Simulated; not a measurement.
The cost of calculations on C2H6OZn

C2H6OZn (SMILES CO[CH2][ZnH]) has 10 atoms, and is taken here as neutral and with spin multiplicity 1. A run at the CCSD(T)/def2-TZVPP level (241 basis functions) needed 1.8 min, on 4 threads of an Arm Neoverse V2. Every run below took under five minutes.

Neighbour distances: Zn–C 1.96 Å, C–O 1.40 to 1.42 Å, Zn–H 1.54 Å, C–H 1.09 to 1.10 Å. Single points, computed with an electronic-structure code. Hardware for each run: 4 threads of an Arm Neoverse V2.

Method      Basis                       Energy (hartree)  Correlation energy (hartree)  HOMO–LUMO gap (eV)  Dipole (D)  Wall time  Notes
LDA         def2-TZVPP (241 functions)  −1930.26369       –                             4.43                –           1.0 s
BLYP-D4     def2-TZVPP (241 functions)  −1934.49637       –                             4.48                –           1.7 s
B97M-V      def2-TZVPP (241 functions)  −1934.07678       –                             5.06                –           8.0 s
r²SCAN-D4   def2-TZVPP (241 functions)  −1934.35257       –                             5.20                1.32        3.6 s      also forces
HSE06-D4    def2-TZVPP (241 functions)  −1934.01854       –                             6.04                –           2.4 s
PBE0-D4     def2-TZVPP (241 functions)  −1934.02907       –                             6.80                –           2.4 s
r²SCANh-D4  def2-TZVPP (241 functions)  −1934.32846       –                             6.05                –           3.9 s
PBE-QIDH    def2-TZVPP (241 functions)  −1933.75484       –                             –                   –           4.2 s      12 frozen orbitals
MP2         def2-QZVPP (451 functions)  −1933.13062       −1.18419                      –                   –           15 s       12 frozen orbitals
RPA@PBE     def2-TZVPP (241 functions)  −1933.44860       −1.62220                      –                   –           4.0 s      12 frozen orbitals
CCSD(T)     def2-TZVPP (241 functions)  −1933.02496       −1.12730                      –                   –           1.8 min    12 frozen orbitals

On like hardware and at like settings, PBE-QIDH/def2-TZVPP took about 4.2 times as long as LDA/def2-TZVPP, RPA@PBE/def2-TZVPP about 4.0 times and CCSD(T)/def2-TZVPP about 110 times. No ratio to LDA/def2-TZVPP is drawn for r²SCAN-D4/def2-TZVPP or MP2/def2-QZVPP, since the runs differ in settings.

The CCSD(T)/def2-TZVPP run was launched with:
    dft run in.yaml --threads 4 --pin off --events-out ev --progress --plain --max-ram 10444MiB

Each time is the wall time of a single run on a host shared with other jobs, which makes it rough. The times of the program are those of a development build of December 2026. Unless noted, its times include a search for a lower state from other starts. Results belong to these settings; their convergence is not shown here.
